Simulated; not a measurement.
# Sn31PH44: results and run times by method

Sn31PH44 has 76 atoms, and is taken here with a charge of −1 and with spin multiplicity 1. A run at the PBE0-D4/def2-SVP level (1044 basis functions) took 18 s, on one NVIDIA H100 GPU and 11 threads of an AMD EPYC 7R13 (Zen 3).

Neighbour distances: Sn–Sn 2.79 to 2.84 Å, Sn–P 2.53 to 2.55 Å, Sn–H 1.72 to 1.73 Å. Single points, run with an electronic-structure code. Settings: def2-SVP (1044 functions); no search from other starts; density fitting; core potential. Hardware for each run: one NVIDIA H100 GPU and 11 threads of an AMD EPYC 7R13 (Zen 3).
- PBE-D4 (started from an earlier run): 11 s; energy −7011.45491 hartree, HOMO–LUMO gap 0.73 eV
- B97M-V (started from an earlier run): 17 s; energy −7011.50404 hartree, HOMO–LUMO gap 1.01 eV
- PBE0-D4: 18 s; energy −7011.86791 hartree, HOMO–LUMO gap 1.96 eV

No ratio to PBE-D4 is drawn for B97M-V or PBE0-D4, because of different settings or a start from an earlier run.

The PBE0-D4 run was launched with `dft run in.yaml --threads 11 --pin off --events-out ev --progress --plain --max-ram 174080MiB --backend cuda --devices 0, --max-vram 75GiB`.

Times are wall-clock times, each measured once on a shared host, where other jobs can slow it. The program was a development build of December 2026, and later builds may differ in speed. The results hold for the settings shown, and need not be converged.
